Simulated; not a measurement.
# What PBE and MP2 cost for C2H6As2N2Pt

C2H6As2N2Pt has 13 atoms, and is taken here as neutral and with spin multiplicity 3, which need not be its ground state. A run at the MP2/def2-TZVP level (296 basis functions) needed 33 s, on 4 threads of an Arm Neoverse V1, building on an earlier run. Every run below took under a minute.

Neighbour distances: Pt–As 2.47 to 2.48 Å, Pt–C 2.01 Å, C–N 1.17 Å, As–H 1.51 to 1.52 Å. Single points, computed with an electronic-structure code. Settings: def2-TZVP (296 functions); unrestricted; no search from other starts; core potential; started from an earlier run. Hardware for each run: 4 threads of an Arm Neoverse V1.

| Method | Energy (hartree) | Correlation energy (hartree) | Wall time | Notes |
| --- | --- | --- | --- | --- |
| PBE-D4 | −4779.60666 | – | 11 s |  |
| r²SCAN-D4 | −4780.38115 | – | 25 s |  |
| PBE0-D4 | −4779.67324 | – | 28 s |  |
| r²SCAN0-D4 | −4780.24946 | – | 43 s |  |
| PBE-QIDH | −4778.80631 | – | 45 s | 22 frozen orbitals |
| MP2 | −4776.66644 | −1.69764 | 33 s | 22 frozen orbitals |

No ratio to PBE-D4 is drawn for the higher levels, because of a start from an earlier run.

The MP2 run was launched with `dft run in.yaml --threads 4 --pin off --events-out ev --progress --plain --max-ram 8704MiB`.

Times are wall-clock times, each measured once on a host shared with other jobs, which makes it rough. The times of the program are those of a development build of December 2026. Results belong to these settings; their convergence is not shown here.
